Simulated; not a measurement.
What PBE and CCSD(T) cost for CH4AlBSi

CH4AlBSi has 8 atoms, and is taken here as neutral and with spin multiplicity 1. A run at the CCSD(T)/def2-TZVPP level (202 basis functions) needed 19 s, on 2 threads of an Intel Xeon 6975P-C (Granite Rapids).

Neighbour distances include: Si–C 1.83 Å, Al–C 2.00 Å, Al–B 1.92 Å, B–C 1.38 Å. Single points, computed with an electronic-structure code. Settings: def2-TZVPP (202 functions). Each one ran with 2 threads of an Intel Xeon 6975P-C (Granite Rapids).

Method     Energy (hartree)  Correlation energy (hartree)  HOMO–LUMO gap (eV)  Wall time  Notes
PBE-D4     −596.83419        –                             –                   1.4 s
r²SCAN-D4  −597.11881        –                             –                   2.4 s
B3LYP-D4   −597.27530        –                             –                   1.9 s
PBE0-D4    −596.89231        –                             4.95                2.0 s
ωB97M-V    −597.14246        –                             –                   6.0 s
CCSD(T)    −596.17254        −0.51275                      –                   19 s       12 frozen orbitals

With matching settings and hardware, r²SCAN-D4 took about 1.7 times as long as PBE-D4, ωB97M-V about 4.3 times and CCSD(T) about 13 times.

The CCSD(T) run was launched with:
    dft run in.yaml --threads 2 --pin off --events-out ev --progress --plain --max-ram 4352MiB

Each time is the wall time of a single run on a host shared with other jobs, which makes it rough. The program was a development build of December 2026, and later builds may differ in speed. Unless noted, its times include a search for a lower state from other starts. The results hold for the settings shown, and need not be converged.
